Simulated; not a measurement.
# LaY2As3: results and run times by method

The system is a crystal of composition LaY2As3. A run at the r²SCAN level (6 atoms, 8×8×8 k mesh) took 18 s, on 2 threads of an Intel Xeon Platinum 8488C (Sapphire Rapids).

Cell: 6 atoms, space group I4/mmm, edges of 9.404 Å, angles of 154.1°, 154.1° and 37°, 26.49 Å³ per atom. Single points with forces and stress, run with an electronic-structure code. Settings: an 8×8×8 k mesh; no spin polarisation. Each run used 2 threads of an Intel Xeon Platinum 8488C (Sapphire Rapids).

| Method | Basis | Gap (eV) | Pressure (GPa) | Largest force (eV/Å) | Wall time | Notes |
| --- | --- | --- | --- | --- | --- | --- |
| PBE | PAW, 420 eV | none | −0.1 | 0.020 | 10 s | also bands on a path |
| r²SCAN | PAW, 500 eV | none | 0.0 | 0.001 | 18 s |  |

No ratio is drawn from the two times, since the runs differ in settings.

The r²SCAN run was launched with `dft run input.yaml --threads 2 --pin off --max-ram 3686MiB --backend cpu --events-out ev --progress --plain --runs-dir out`.

Times are wall-clock times, each measured once on a shared host, where other jobs can slow it. The program was a development build of December 2026, and later builds may differ in speed. The results hold for the settings shown, and need not be converged.
